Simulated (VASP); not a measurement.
# How long does r²SCAN take for Si2Cl2?

The system is a slab of composition Si2Cl2. A run at the r²SCAN level (4 atoms, 9×9×1 k mesh) took 7.5 min in VASP, with 1 MPI rank on an Intel Xeon Platinum 8481C (Sapphire Rapids).

Cell: 4 atoms, edges of 3.897, 3.897 and 33.800 Å, angles of 90°, 90° and 120°. Single points with forces and stress, computed with VASP 6.6.1. Settings: a 9×9×1 k mesh; no spin polarisation. Each run used 1 MPI rank on an Intel Xeon Platinum 8481C (Sapphire Rapids).

| Method | Basis | Gap (eV) | Largest force (eV/Å) | Wall time |
| --- | --- | --- | --- | --- |
| PBE-D3(BJ) | PAW (Cl, Si), 400 eV | 1.28 | 0.047 | 2.2 min |
| r²SCAN | PAW (Cl, Si), 440 eV | 1.54 | 0.232 | 7.5 min |

No cost ratio is given, since the runs differ in settings. The time of r²SCAN includes a first step with PBE, which took 2.3 min.

Each step of the r²SCAN run was launched with `mpirun -np 1 vasp_std > vasp.out`.

Each time is the wall time of a single run on a shared host, where other jobs can slow it. Gaps lie between the cell's highest filled and lowest empty level on the k mesh. Results belong to these settings; their convergence is not shown here.
